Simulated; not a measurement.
# How long does CCSD(T) take for GeSi2H6?

GeSi2H6 (SMILES [SiH2+][GeH][SiH3]) has 9 atoms, and is taken here with a charge of +1 and with spin multiplicity 2. A run at the CCSD(T)/def2-SVP level (98 basis functions) took 15 s, on 2 threads of an Arm Neoverse V2.

Neighbour distances: Ge–Si 2.29 to 2.40 Å, Ge–H 1.53 Å, Si–H 1.48 to 1.49 Å. Single points, computed with an electronic-structure code. Settings: unrestricted. Hardware for each run: 2 threads of an Arm Neoverse V2.

| Method | Basis | Energy (hartree) | Correlation energy (hartree) | Wall time | Notes |
| --- | --- | --- | --- | --- | --- |
| PBE0 | def2-TZVPD (194 functions) | −2658.77768 | – | 11 s | also forces |
| MP2 | def2-TZVPP (216 functions) | −2656.91646 | −0.45925 | 6.9 s | 19 frozen orbitals |
| CCSD(T) | def2-SVP (98 functions) | −2656.43963 | −0.45517 | 15 s | 19 frozen orbitals |

No ratio to PBE0/def2-TZVPD is drawn for MP2/def2-TZVPP or CCSD(T)/def2-SVP, since the runs differ in settings.

Another geometry was used too. Neighbour distances: Ge–Si 2.35 to 2.50 Å, Ge–H 1.56 Å, Si–H 1.46 to 1.47 Å. Single point, run with an electronic-structure code. Settings: def2-SVP (98 functions); unrestricted; no search from other starts. r²SCAN-D4 took 3.6 s on 2 threads of an Arm Neoverse V2. Result: energy −2658.74585 hartree.

The CCSD(T)/def2-SVP run was launched with `dft run input.yaml --threads 2 --pin off --max-ram 4350MiB --events-out events.jsonl --progress --plain --runs-dir runs`.

Each time is the wall time of a single run on a host shared with other jobs, which makes it rough. The times of the program are those of a development build of December 2026. Unless noted, its times include a search for a lower state from other starts. The results hold for the settings shown, and need not be converged.
